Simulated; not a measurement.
Al33P32: results and run times by method

The system is a supercell of composition Al33P32 with a charge of +3 per cell. A run at the HSE06 level (65 atoms, 1×1×1 shifted k mesh) took 2.6 min, on 7 threads of an Arm Neoverse V2.

Cell: 65 atoms, edges of 10.940 Å, angles of 90°, 20.14 Å³ per atom. Single point with forces, populations and analysis of states, run with an electronic-structure code. Settings: plane waves to 420 eV with PAW; a 1×1×1 shifted k mesh; no spin polarisation; symmetry off. HSE06 took 2.6 min on 7 threads of an Arm Neoverse V2. Result: gap 1.76 eV, largest force 0.174 eV/Å.

Starting cell: 65 atoms, edges of 10.940 Å, angles of 90°, 20.14 Å³ per atom. Its atoms' positions may differ from those above. Relaxation of the atoms, computed with an electronic-structure code. Further output: populations. Settings: plane waves to 420 eV with PAW; a 1×1×1 shifted k mesh; no spin polarisation; symmetry off. PBEsol took 34 s on 7 threads of an Arm Neoverse V2. Result: gap 1.04 eV.

The HSE06 run was launched with:
    dft run in.yaml --threads 7 --pin off --max-ram 13300MiB --runs-dir r --events-out ev --progress --plain

Times are wall-clock times, each measured once on a host shared with other jobs, which makes it rough. The times of the program are those of a development build of December 2026. Gaps lie between the cell's highest filled and lowest empty level on the k mesh. Results belong to these settings; their convergence is not shown here.
